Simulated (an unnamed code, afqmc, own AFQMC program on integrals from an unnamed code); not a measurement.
Timings for CAlCl: PBE, CCSD(T) and more

CAlCl has 3 atoms, and is taken here as neutral and with spin multiplicity 3, which need not be its ground state. A run at the CCSD(T)/def2-QZVPP level (197 basis functions) took 39 s in the unnamed code, on 4 threads of an Arm Neoverse V1.

Neighbour distances: C–Cl 1.63 Å, Al–C 1.91 Å. Single points, run with the unnamed code.

Method         Basis                       Energy (hartree)  Correlation energy (hartree)  Dipole (D)  Wall time  Hardware                                            Notes
LDA            cc-pVDZ (50 functions)      −737.70999        –                             –           1.9 s      1 thread, Arm Neoverse V1                           unrestricted
PBE            cc-pVDZ (50 functions)      −740.23977        –                             –           4.0 s      1 thread, Arm Neoverse V1                           unrestricted
r²SCAN         cc-pVDZ (50 functions)      −740.53134        –                             0.46        6.0 s      1 thread, Arm Neoverse V1                           unrestricted; also forces
HF             cc-pVDZ (50 functions)      −739.19656        –                             –           1.2 s      1 thread, Arm Neoverse V1                           unrestricted
B3LYP          cc-pVDZ (50 functions)      −740.64505        –                             –           2.2 s      1 thread, Arm Neoverse V1                           unrestricted
ωB97M-V        cc-pVDZ (50 functions)      −740.56296        –                             0.41        11 s       1 thread, Arm Neoverse V1                           unrestricted; also forces
ωB97X-V        cc-pVDZ (50 functions)      −740.48138        –                             –           8.5 s      1 thread, Arm Neoverse V1                           unrestricted
B2PLYP         cc-pVDZ (50 functions)      −740.30453        –                             –           3.8 s      1 thread, Arm Neoverse V1                           11 frozen orbitals; unrestricted
MP2            6-31G* (53 functions)       −739.41237        −0.26438                      –           2.2 s      1 thread, Arm Neoverse V1                           11 frozen orbitals; restricted open-shell
RPA@PBE        cc-pVDZ (50 functions)      −739.64093        −0.48094                      –           6.5 s      1 thread, Arm Neoverse V1                           11 frozen orbitals; unrestricted
MRCISD+Q(2,6)  STO-3G (23 functions)       −730.93819        –                             –           0.93 s     1 thread, Arm Neoverse V1                           frozen core; restricted open-shell
CCSD(T)        cc-pVDZ (50 functions)      −739.50577        −0.30921                      –           11 s       1 thread, Arm Neoverse V1                           11 frozen orbitals; unrestricted; also forces
CCSD(T)        def2-TZVPP (115 functions)  −739.62436        −0.40138                      –           11 s       1 × NVIDIA H100 + 2 threads, AMD EPYC 7R13 (Zen 3)  11 frozen orbitals; unrestricted
CCSD(T)        def2-QZVPP (197 functions)  −739.67523        −0.43141                      –           39 s       4 threads, Arm Neoverse V1                          11 frozen orbitals; unrestricted
CCSDT(Q)       cc-pVDZ (50 functions)      −739.50821        −0.31165                      –           55 s       1 thread, Arm Neoverse V1                           11 frozen orbitals; unrestricted

No ratio to PBE/cc-pVDZ is drawn for the higher levels, because of different hardware or settings or searches for a lower state. ⟨S²⟩ of the unrestricted determinant reaches 2.22, against 2.00 for a pure spin state. CCSDT(Q)/cc-pVDZ lies 2.44 millihartree below CCSD(T)/cc-pVDZ. The T1 diagnostic reaches 0.046, so coupled cluster is less dependable here than usual.

Another geometry was used too. Neighbour distances: C–Cl 1.65 Å, Al–C 1.95 Å. Single point, computed with afqmc (an in-house AFQMC program). Settings: cc-pVDZ (50 functions); unrestricted; 14 correlated electrons; integrals made beforehand. AFQMC/HF (phaseless, with the HF trial state; statistical error 3.03 millihartree) result: energy −739.51924 hartree.

The CCSD(T)/def2-QZVPP run was launched with:
    dft run in.yaml --threads 4 --pin off --events-out ev --progress --plain --max-ram 9574MiB

Times are wall-clock times, each measured once on a host shared with other jobs, which makes it rough. Other jobs may have used the GPU too. The times of the unnamed code are those of a development build of December 2026. Unless noted, its times include a search for a lower state from other starts. Results belong to these settings; their convergence is not shown here.
